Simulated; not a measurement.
# The cost of calculations on C10H8CuF6O4

C10H8CuF6O4 has 29 atoms, and is taken here as neutral and with spin multiplicity 2. A run at the RPA@PBE/def2-SVP level (351 basis functions) needed 19 s, on one NVIDIA H100 GPU and 2 threads of an AMD EPYC 7R13 (Zen 3), building on an earlier run. Every run below took under a minute.

Neighbour distances include: Cu–O 1.95 to 1.96 Å, C–F 1.34 to 1.35 Å, C–O 1.27 to 1.28 Å, C–C 1.40 to 1.55 Å. Single points, run with an electronic-structure code. Settings: unrestricted; no search from other starts. Hardware for each run: one NVIDIA H100 GPU and 2 threads of an AMD EPYC 7R13 (Zen 3).

| Method | Basis | Energy (hartree) | Correlation energy (hartree) | Wall time | Notes |
| --- | --- | --- | --- | --- | --- |
| PBE-D4 | def2-SVP (351 functions) | −2923.70802 | – | 11 s | started from an earlier run |
| r²SCAN-D4 | def2-TZVP (713 functions) | −2926.40833 | – | 15 s | density fitting; started from an earlier run |
| HF | STO-3G (126 functions) | −2882.85877 | – | 10 s |  |
| HSE06-D4 | def2-TZVP (713 functions) | −2925.36844 | – | 12 s | density fitting; started from an earlier run |
| PBE0-D4 | def2-SVP (351 functions) | −2923.70888 | – | 13 s | started from an earlier run |
| MP2 | def2-SVP (351 functions) | −2920.61509 | −3.35810 | 13 s | 29 frozen orbitals; started from an earlier run |
| RPA@PBE | def2-SVP (351 functions) | −2922.05958 | −5.12143 | 19 s | 29 frozen orbitals; started from an earlier run |

No ratio to PBE-D4/def2-SVP is drawn for the higher levels, because of different settings or a start from an earlier run. ⟨S²⟩ of the unrestricted determinant reaches 1.99, against 0.75 for a pure spin state. A busy host probably lengthened several of these runs.

The RPA@PBE/def2-SVP run was launched with `dft run in.yaml --threads 2 --pin off --events-out ev --progress --plain --max-ram 32768MiB --backend cuda --devices 0, --max-vram 18GiB`.

Each time is the wall time of a single run on a host shared with other jobs, which makes it rough. Other jobs may have used the GPU too. The program was a development build of December 2026, and later builds may differ in speed. Results belong to these settings; their convergence is not shown here.
